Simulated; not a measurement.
# ZrWSe3 at 2 levels of theory: results, times and hardware

The system is a crystal of composition ZrWSe3. A run at the r²SCAN level (10 atoms, 12×12×2 k mesh) needed 2.1 min, on 1 thread of an Arm Neoverse V1. Every run below took under five minutes.

Cell: 10 atoms, space group P-3m1, edges of 3.431, 3.431 and 24.061 Å, angles of 90°, 90° and 120°, 24.52 Å³ per atom. Single points with forces and stress, run with an electronic-structure code. Settings: no spin polarisation. Hardware for each run: 1 thread of an Arm Neoverse V1.

| Method | Basis | k mesh | Gap (eV) | Pressure (GPa) | Largest force (eV/Å) | Wall time |
| --- | --- | --- | --- | --- | --- | --- |
| PBE | PAW, 420 eV | 6×6×1 | none | 0.1 | 0.055 | 11 s |
| r²SCAN | PAW, 500 eV | 12×12×2 | none | −1.1 | 0.381 | 2.1 min |

No cost ratio is given, since the runs differ in settings.

The r²SCAN run was launched with `dft run input.yaml --threads 1 --pin off --max-ram 2560MiB --backend cpu --events-out ev --progress --plain --runs-dir out`.

Each time is the wall time of a single run on a host shared with other jobs, which makes it rough. The times of the program are those of a development build of December 2026. The results hold for the settings shown, and need not be converged.
